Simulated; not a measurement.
# TiI4 at 2 levels of theory: results, times and hardware

The system is a crystal of composition TiI4. A relaxation of cell and atoms at the r²SCAN+rVV10 level (5 atoms, 8×8×8 k mesh) needed 5.9 min, on 2 threads of an Arm Neoverse V1.

Starting cell: 5 atoms, space group I4/mmm, edges of 13.716, 13.716 and 3.369 Å, angles of 83°, 82.9° and 14.1°, 30.66 Å³ per atom. Relaxation of cell and atoms, run with an electronic-structure code. Further output: fields on a grid. Settings: plane waves to 500 eV with PAW; an 8×8×8 k mesh; no spin polarisation. r²SCAN+rVV10 took 5.9 min on 2 threads of an Arm Neoverse V1. Result: relaxed volume 32.16 Å³/atom, no gap.

Starting cell: 10 atoms, space group P1, edges of 13.805, 13.873 and 6.762 Å, angles of 83.7°, 83.5° and 14.2°, 31.49 Å³ per atom. Relaxation of cell and atoms, run with an electronic-structure code. Settings: plane waves to 420 eV with PAW; a 6×6×4 k mesh; no spin polarisation. PBEsol took 20 min on 2 threads of an Arm Neoverse V1. Result: relaxed volume 31.31 Å³/atom, no gap.

The r²SCAN+rVV10 run was launched with `dft run input.yaml --threads 2 --pin off --max-ram 2211MiB --backend cpu --events-out ev --progress --plain --runs-dir out`.

Each time is the wall time of a single run on a host shared with other jobs, which makes it rough. The times of the program are those of a development build of December 2026. Results belong to these settings; their convergence is not shown here.
